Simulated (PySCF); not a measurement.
# How long does PBE0 take for C6H18Ge3Se3?

C6H18Ge3Se3 (SMILES [CH3][Ge]1([CH3])[Se][Ge]([CH3])([CH3])[Se][Ge]([CH3])([CH3])[Se]1) has 30 atoms, and is taken here as neutral and with spin multiplicity 1. An NMR calculation at the PBE0/pcSseg-1 level (438 basis functions) needed 3.0 min in PySCF, on 2 threads of an Intel Xeon Platinum 8488C (Sapphire Rapids).

Neighbour distances: Ge–Se 2.37 Å, Ge–C 1.95 Å, C–H 1.10 Å. NMR calculations, run with PySCF 2.14.0 (with in-house routines). Settings: pcSseg-1 (438 functions); density fitting. Each run used 2 threads of an Intel Xeon Platinum 8488C (Sapphire Rapids).
- PBE0 (also field gradients): 3.0 min; mean C shielding 172.4 ppm, mean H shielding 30.34 ppm, HOMO–LUMO gap 5.81 eV
- WP04: 3.0 min; mean C shielding 158.9 ppm, mean H shielding 30.65 ppm, HOMO–LUMO gap 4.80 eV

No ratio is drawn from the two times, since the runs differ in settings.

Times are wall-clock times, each measured once on a host shared with other jobs, which makes it rough. Results belong to these settings; their convergence is not shown here.
